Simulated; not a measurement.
ZnSiH3O2 at 4 levels of theory: results, times and hardware

ZnSiH3O2 (SMILES O[SiH2][O][Zn]) has 7 atoms, and is taken here as neutral and with spin multiplicity 2. A run at the CCSD(T)/def2-SVP level (92 basis functions) took 18 s, on 2 threads of an Intel Xeon 6975P-C (Granite Rapids). Every run below took under a minute.

Neighbour distances: Zn–O 1.84 Å, Si–O 1.66 to 1.69 Å, Si–H 1.50 to 1.51 Å, O–H 0.97 Å. Single points, computed with an electronic-structure code. Settings: unrestricted. Each run used 2 threads of an Intel Xeon 6975P-C (Granite Rapids).

Method   Basis                       Energy (hartree)  Correlation energy (hartree)  Dipole (D)  Wall time  Notes
PBE0     def2-TZVPD (201 functions)  −2220.76177       –                             2.37        7.2 s      also forces
MP2      def2-TZVPP (210 functions)  −2219.80061       −1.41201                      –           5.4 s      12 frozen orbitals
CCSD(T)  def2-SVP (92 functions)     −2218.67210       −0.83492                      –           18 s       12 frozen orbitals

No ratio to PBE0/def2-TZVPD is drawn for MP2/def2-TZVPP or CCSD(T)/def2-SVP, since the runs differ in settings.

Another geometry was used too. Neighbour distances: Zn–O 1.88 Å, Si–O 1.60 to 1.63 Å, Si–H 1.46 to 1.47 Å, O–H 0.95 Å. Single point, computed with an electronic-structure code. Settings: def2-SVP (92 functions); unrestricted; no search from other starts. r²SCAN-D4 took 2.0 s on 2 threads of an Intel Xeon 6975P-C (Granite Rapids). Result: energy −2220.61468 hartree.

The CCSD(T)/def2-SVP run was launched with:
    dft run input.yaml --threads 2 --pin off --max-ram 4350MiB --events-out events.jsonl --progress --plain --runs-dir runs

Each time is the wall time of a single run on a shared host, where other jobs can slow it. The program was a development build of December 2026, and later builds may differ in speed. Unless noted, its times include a search for a lower state from other starts. Results belong to these settings; their convergence is not shown here.
